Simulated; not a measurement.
# The cost of calculations on CH3AlTe

CH3AlTe has 6 atoms, and is taken here as neutral and with spin multiplicity 1. A run at the CCSD(T)/def2-TZVPP level (165 basis functions) needed 39 s, on 2 threads of an Arm Neoverse V2. Every run below took under a minute.

Neighbour distances: Al–Te 2.60 Å, C–Te 2.17 Å, C–H 1.09 to 1.10 Å. Single points, run with an electronic-structure code. Settings: def2-TZVPP (165 functions); core potential. Each run used 2 threads of an Arm Neoverse V2.
- PBE-D4: 1.8 s; energy −550.20216 hartree
- r²SCAN-D4: 3.5 s; energy −550.44243 hartree
- B3LYP-D4: 2.3 s; energy −550.51975 hartree
- PBE0-D4: 2.3 s; energy −550.24627 hartree, HOMO–LUMO gap 4.08 eV
- ωB97M-V: 8.0 s; energy −550.32697 hartree
- CCSD(T) (10 frozen orbitals): 39 s; energy −549.28807 hartree, correlation energy −0.72474 hartree

At the same numerical settings on the same kind of machine, r²SCAN-D4 took about 1.9 times as long as PBE-D4, ωB97M-V about 4.5 times and CCSD(T) about 21 times.

The CCSD(T) run was launched with `dft run in.yaml --threads 2 --pin off --events-out ev --progress --plain --max-ram 4352MiB`.

Each time is the wall time of a single run on a host shared with other jobs, which makes it rough. The program was a development build of December 2026, and later builds may differ in speed. Unless noted, its times include a search for a lower state from other starts. The results hold for the settings shown, and need not be converged.
